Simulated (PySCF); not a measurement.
What BP86 and CAM-B3LYP cost for PmH4O2

PmH4O2 has 7 atoms, and is taken here with a charge of +3 and with spin multiplicity 1. A run at the CAM-B3LYP level (81 basis functions) finished in 4.5 s in PySCF, on 2 threads of an Arm Neoverse V2, building on an earlier run. Every run below took under ten seconds.

Neighbour distances: Pm–O 2.29 Å, O–H 1.00 Å. Single points with forces, run with PySCF 2.14.0. Settings: Pm lcecp-1-SVP with ECP50, O def2-SVP, H def2-SVP (81 functions); density fitting; 4 f electrons in the core, outside the multiplicity; started from an earlier run. Each one ran with 2 threads of an Arm Neoverse V2.

Method     Energy (hartree)  HOMO–LUMO gap (eV)  Wall time
BP86       −185.72695        5.15                3.5 s
revPBE     −185.66317        5.07                3.6 s
M06-L      −185.66542        5.90                5.8 s
CAM-B3LYP  −185.58408        10.35               4.5 s

No ratio to BP86 is drawn for M06-L or CAM-B3LYP, because of a start from an earlier run.

The CAM-B3LYP run was launched with:
    OMP_NUM_THREADS=2 python run.py

Each time is the wall time of a single run on a host shared with other jobs, which makes it rough. The results hold for the settings shown, and need not be converged.
